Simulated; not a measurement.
# What HF and r²SCAN cost for C4H8FN

C4H8FN (SMILES CCN=CCF) has 14 atoms, and is taken here as neutral and with spin multiplicity 1. A run at the r²SCAN-D4/def2-SVP level (124 basis functions) took 1.9 s, on 2 threads of an Intel Xeon at 2.7 GHz. Every run below took under ten seconds.

Neighbour distances: C–F 1.37 Å, C–N 1.25 to 1.44 Å, C–C 1.50 to 1.52 Å, C–H 1.08 to 1.10 Å. Single points, computed with an electronic-structure code. Each one ran with 2 threads of an Intel Xeon at 2.7 GHz.
- r²SCAN-D4 (def2-SVP, 124 functions; no search from other starts): 1.9 s; energy −311.38899 hartree
- HF (STO-3G, 38 functions): 0.24 s; energy −306.01231 hartree

No cost ratio is given, since the runs differ in settings.

The r²SCAN-D4/def2-SVP run was launched with `dft run input.yaml --threads 2 --pin off --max-ram 4350MiB --events-out events.jsonl --progress --plain --runs-dir runs`.

Each time is the wall time of a single run on a host shared with other jobs, which makes it rough. The program was a development build of December 2026, and later builds may differ in speed. Unless noted, its times include a search for a lower state from other starts. The results hold for the settings shown, and need not be converged.
